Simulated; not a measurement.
# Timings for C2H10AlNSi: r²SCAN, CCSD(T) and more

C2H10AlNSi (SMILES [CH3][Al]([NH2])[CH2][SiH3]) has 15 atoms, and is taken here as neutral and with spin multiplicity 1. A run at the CCSD(T)/def2-SVP level (128 basis functions) finished in 32 s, on 2 threads of an AMD EPYC (Zen 3).

Neighbour distances include: Si–C 1.87 Å, Al–N 1.78 Å, Al–C 1.95 to 1.96 Å, Si–H 1.50 Å. Single points, computed with an electronic-structure code. Each run used 2 threads of an AMD EPYC (Zen 3).
- MP2 (def2-TZVPP, 317 functions; 13 frozen orbitals): 20 s; energy −667.77328 hartree, correlation energy −0.78312 hartree
- CCSD(T) (def2-SVP, 128 functions; 13 frozen orbitals): 32 s; energy −667.36531 hartree, correlation energy −0.71889 hartree

No ratio is drawn from the two times, since the runs differ in settings.

Another geometry was used too. Neighbour distances include: Si–C 1.90 Å, Al–N 1.78 Å, Al–C 1.99 to 2.00 Å, Si–H 1.47 Å. Single point, computed with an electronic-structure code. Settings: def2-SVP (128 functions); no search from other starts. r²SCAN-D4 took 5.1 s on 2 threads of an AMD EPYC (Zen 3). Result: energy −668.54931 hartree, HOMO–LUMO gap 5.83 eV.

The CCSD(T)/def2-SVP run was launched with `dft run input.yaml --threads 2 --pin off --max-ram 5220MiB --events-out events.jsonl --progress --plain --runs-dir runs`.

Each time is the wall time of a single run on a host shared with other jobs, which makes it rough. The program was a development build of December 2026, and later builds may differ in speed. Unless noted, its times include a search for a lower state from other starts. Results belong to these settings; their convergence is not shown here.
